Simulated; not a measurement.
# C6H7NOS: results and run times by method

C6H7NOS (SMILES C=Cc1scnc1OC) has 16 atoms, and is taken here as neutral and with spin multiplicity 1. A run at the CCSD(T)/def2-SVP level (165 basis functions) finished in 3.2 min, on 2 threads of an Intel Xeon at 2.5 GHz (Skylake/Cascade Lake). Every run below took under five minutes.

Neighbour distances include: C–S 1.73 to 1.75 Å, C–O 1.34 to 1.42 Å, C–N 1.30 to 1.36 Å, C–C 1.34 to 1.45 Å. Single points, run with an electronic-structure code. Hardware for each run: 2 threads of an Intel Xeon at 2.5 GHz (Skylake/Cascade Lake).
- MP2 (def2-TZVPP, 388 functions; 13 frozen orbitals): 63 s; energy −759.79559 hartree, correlation energy −1.56979 hartree
- CCSD(T) (def2-SVP, 165 functions; 13 frozen orbitals): 3.2 min; energy −759.05577 hartree, correlation energy −1.37962 hartree

No ratio is drawn from the two times, since the runs differ in settings.

Another geometry was used too. Neighbour distances include: C–S 1.72 to 1.74 Å, C–O 1.34 to 1.41 Å, C–N 1.29 to 1.35 Å, C–C 1.33 to 1.44 Å. Single point, run with an electronic-structure code. Settings: def2-SVP (165 functions); no search from other starts. r²SCAN-D4 took 7.8 s on 2 threads of an Intel Xeon at 2.5 GHz (Skylake/Cascade Lake). Result: energy −760.36099 hartree, HOMO–LUMO gap 3.29 eV.

The CCSD(T)/def2-SVP run was launched with `dft run input.yaml --threads 2 --pin off --max-ram 5220MiB --events-out events.jsonl --progress --plain --runs-dir runs`.

Times are wall-clock times, each measured once on a shared host, where other jobs can slow it. The times of the program are those of a development build of December 2026. Unless noted, its times include a search for a lower state from other starts. Results belong to these settings; their convergence is not shown here.
